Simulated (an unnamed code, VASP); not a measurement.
# How long does r²SCAN take for CsFeCl3?

The system is a crystal of composition CsFeCl3. A relaxation of cell and atoms at the r²SCAN level (5 atoms, 8×8×8 k mesh) finished in 5.3 min in the unnamed code, on 1 thread of an Arm Neoverse V1.

Starting cell: 5 atoms, space group Pm-3m, edges of 5.196 Å, angles of 90°, 28.05 Å³ per atom. Relaxation of cell and atoms, computed with the unnamed code. Further output: populations. Settings: plane waves to 500 eV with PAW; an 8×8×8 k mesh; spin-polarised. r²SCAN took 5.3 min on 1 thread of an Arm Neoverse V1. Result: relaxed volume 25.13 Å³/atom, no gap, net moment 4.00 μB.

Starting cell: 5 atoms, space group Pm-3m, edges of 5.263 Å, angles of 90°, 29.15 Å³ per atom. Relaxation of cell and atoms, run with VASP 6.6.1. Further output: populations. Settings: plane waves to 600 eV with PAW (Cl, Cs_sv, Fe); an 8×8×8 shifted k mesh; spin-polarised; PBE+U (U = 6 eV on Fe). Result: relaxed volume 26.20 Å³/atom, no gap, net moment 4.00 μB.

A busy host probably lengthened the run of PBE+U.

The r²SCAN run was launched with `dft run input.yaml --threads 1 --pin off --max-ram 2560MiB --backend cpu --events-out ev --progress --plain --runs-dir out`.

Each time is the wall time of a single run on a shared host, where other jobs can slow it. The unnamed code was a development build of December 2026, and later builds may differ in speed. With spin, its times can include a search for a lower state. Some runs may not have reached the lowest state. The results hold for the settings shown, and need not be converged.
